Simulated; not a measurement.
# How long does HSE06 take for Al31NO48?

The system is a supercell of composition Al31NO48 with a charge of +2 per cell. A run at the HSE06 level (80 atoms, 1×1×1 k mesh) finished in 28 s, on 8 threads of an AMD EPYC 9R45 (Zen 5), building on an earlier run.

Cell: 80 atoms, edges of 10.361 Å, angles of 55.3°, 8.76 Å³ per atom. Single points with forces, computed with an electronic-structure code. Settings: a 1×1×1 k mesh; no spin polarisation. Each one ran with 8 threads of an AMD EPYC 9R45 (Zen 5).

| Method | Basis | Gap (eV) | Largest force (eV/Å) | Wall time | Notes |
| --- | --- | --- | --- | --- | --- |
| PBE | PAW (an earlier set), 420 eV | 1.28 | 0.005 | 1.6 s | started from an earlier run |
| r²SCAN | PAW (an earlier set), 500 eV | 1.48 | 0.570 | 5.7 s |  |
| HSE06 | PAW (an earlier set), 420 eV | 2.69 | 1.574 | 28 s | started from an earlier run; also populations and analysis of states |

No ratio to PBE is drawn for r²SCAN or HSE06, since the runs differ in settings. From PBE to HSE06 the gap goes from 1.28 to 2.69 eV.

The HSE06 run was launched with `dft run input.yaml --threads 8 --pin off --max-ram 18841MiB --backend cpu --events-out ev --progress --plain --runs-dir out`.

Times are wall-clock times, each measured once on a shared host, where other jobs can slow it. The times of the program are those of a development build of December 2026. Gaps lie between the cell's highest filled and lowest empty level on the k mesh. The 1×1×1 mesh is coarse, and a denser one would cost more. The results hold for the settings shown, and need not be converged.
